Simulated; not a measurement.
# The cost of calculations on CH2B2F

CH2B2F (SMILES C#[B-]BF) has 6 atoms, and is taken here with a charge of −1 and with spin multiplicity 1. A run at the r²SCAN-D4/def2-SVPD level (99 basis functions) finished in 4.8 s, on 1 thread of an AMD EPYC (Zen 3).

Neighbour distances include: B–F 1.40 Å, B–C 1.33 Å, B–B 1.58 Å, C–H 1.08 Å. Single points, run with an electronic-structure code. Each one ran with 1 thread of an AMD EPYC (Zen 3).
- r²SCAN-D4 (def2-SVPD, 99 functions; no search from other starts): 4.8 s; energy −188.60601 hartree
- HF (STO-3G, 22 functions): 0.33 s; energy −185.11462 hartree

No ratio is drawn from the two times, since the runs differ in settings.

The r²SCAN-D4/def2-SVPD run was launched with `dft run input.yaml --threads 1 --pin off --max-ram 2610MiB --events-out events.jsonl --progress --plain --runs-dir runs`.

Times are wall-clock times, each measured once on a host shared with other jobs, which makes it rough. The program was a development build of December 2026, and later builds may differ in speed. Unless noted, its times include a search for a lower state from other starts. The results hold for the settings shown, and need not be converged.
